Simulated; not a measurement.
# BSi2H2OCl at 2 levels of theory: results, times and hardware

BSi2H2OCl (SMILES [SiH]#[Si]OBCl) has 7 atoms, and is taken here as neutral and with spin multiplicity 1. A run at the r²SCAN-D4/def2-SVP level (92 basis functions) took 3.3 s, on 1 thread of an Arm Neoverse V1. Every run below took under ten seconds.

Neighbour distances include: Si–Si 2.27 Å, B–Cl 1.76 Å, Si–O 1.67 Å, B–O 1.29 Å. Single points, computed with an electronic-structure code. Hardware for each run: 1 thread of an Arm Neoverse V1.
- r²SCAN-D4 (def2-SVP, 92 functions; no search from other starts): 3.3 s; energy −1139.91660 hartree
- HF (STO-3G, 39 functions): 0.26 s; energy −1125.17631 hartree

No ratio is drawn from the two times, since the runs differ in settings.

The r²SCAN-D4/def2-SVP run was launched with `dft run input.yaml --threads 1 --pin off --max-ram 2610MiB --events-out events.jsonl --progress --plain --runs-dir runs`.

Each time is the wall time of a single run on a shared host, where other jobs can slow it. The times of the program are those of a development build of December 2026. Unless noted, its times include a search for a lower state from other starts. The results hold for the settings shown, and need not be converged.
